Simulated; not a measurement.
# BSiHO at 11 levels of theory: results, times and hardware

BSiHO has 4 atoms, and is taken here as neutral and with spin multiplicity 5, which need not be its ground state. A run at the CCSD(T)/def2-QZVPP level (214 basis functions) took 98 s, on 4 threads of an Arm Neoverse N1.

Neighbour distances: Si–O 1.52 Å, B–Si 1.96 Å, Si–H 1.49 Å. Single points, computed with an electronic-structure code. Settings: unrestricted.

| Method | Basis | Energy (hartree) | Correlation energy (hartree) | Dipole (D) | Wall time | Hardware | Notes |
| --- | --- | --- | --- | --- | --- | --- | --- |
| PBE | cc-pVDZ (51 functions) | −389.62886 | – | – | 2.8 s | 1 thread, Arm Neoverse V1 |  |
| B97M-V | cc-pVDZ (51 functions) | −389.81131 | – | – | 7.5 s | 1 thread, Arm Neoverse V1 |  |
| r²SCAN | cc-pVDZ (51 functions) | −389.82691 | – | 2.37 | 4.2 s | 1 thread, Arm Neoverse V1 | also forces |
| HF | cc-pVDZ (51 functions) | −388.85625 | – | – | 1.1 s | 1 thread, Arm Neoverse V1 |  |
| B3LYP | cc-pVDZ (51 functions) | −389.90747 | – | – | 2.1 s | 1 thread, Arm Neoverse V1 |  |
| ωB97M-V | cc-pVDZ (51 functions) | −389.82884 | – | 2.47 | 12 s | 1 thread, Arm Neoverse V1 | also forces |
| ωB97X-V | cc-pVDZ (51 functions) | −389.79438 | – | – | 11 s | 1 thread, Arm Neoverse V1 |  |
| B2PLYP | cc-pVDZ (51 functions) | −389.66470 | – | – | 3.1 s | 1 thread, Arm Neoverse V1 | 7 frozen orbitals |
| RPA@PBE | cc-pVDZ (51 functions) | −389.31561 | −0.51784 | – | 6.0 s | 1 thread, Arm Neoverse V1 | 7 frozen orbitals |
| CCSD(T) | def2-TZVPP (118 functions) | −389.29963 | −0.38322 | – | 9.5 s | 1 × NVIDIA H100 + 2 threads, AMD EPYC 7R13 (Zen 3) | 7 frozen orbitals |
| CCSD(T) | def2-QZVPP (214 functions) | −389.33958 | −0.40955 | – | 98 s | 4 threads, Arm Neoverse N1 | 7 frozen orbitals |
| CCSDT(Q) | cc-pVDZ (51 functions) | −389.16649 | −0.31024 | – | 74 s | 1 thread, Arm Neoverse V1 | 7 frozen orbitals |

No ratio to PBE/cc-pVDZ is drawn for the higher levels, because of different hardware or settings or searches for a lower state. The T1 diagnostic reaches 0.049, so coupled cluster is less dependable here than usual.

The CCSD(T)/def2-QZVPP run was launched with `dft run in.yaml --threads 4 --pin off --events-out ev --progress --plain --max-ram 9574MiB`.

Times are wall-clock times, each measured once on a shared host, where other jobs can slow it. Other jobs may have used the GPU too. The program was a development build of December 2026, and later builds may differ in speed. Unless noted, its times include a search for a lower state from other starts. The results hold for the settings shown, and need not be converged.
